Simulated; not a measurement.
# The cost of calculations on GaN

The system is a periodic cell of composition GaN. A run at the HSE06 level (64 atoms, 1×1×1 shifted k mesh) took 31 s, on one NVIDIA GB300 GPU and 8 threads of an Arm Neoverse V2. Every run below took under a minute.

Cell: 64 atoms, space group P1, edges of 9.383 Å, angles of 90°, 12.91 Å³ per atom. Single points with forces, populations and analysis of states, run with an electronic-structure code. Settings: plane waves to 420 eV with PAW; a 1×1×1 shifted k mesh; no spin polarisation; symmetry off. Hardware for each run: one NVIDIA GB300 GPU and 8 threads of an Arm Neoverse V2.
- PBE: 3.8 s; gap 1.80 eV, largest force 10.173 eV/Å
- HSE06: 31 s; gap 2.87 eV, largest force 10.347 eV/Å

No cost ratio is given, because of a GPU on a shared host. From PBE to HSE06 the gap goes from 1.80 to 2.87 eV. The forces show that the atoms are well away from equilibrium.

The HSE06 run was launched with `dft run in.yaml --threads 8 --pin off --max-ram 118750MiB --runs-dir r --events-out ev --progress --plain --backend cuda --devices 0,`.

Times are wall-clock times, each measured once on a host shared with other jobs, which makes it rough. Other jobs may have used the GPU too. The times of the program are those of a development build of December 2026. Gaps are read on the k mesh, which can miss the band edges. The results hold for the settings shown, and need not be converged.
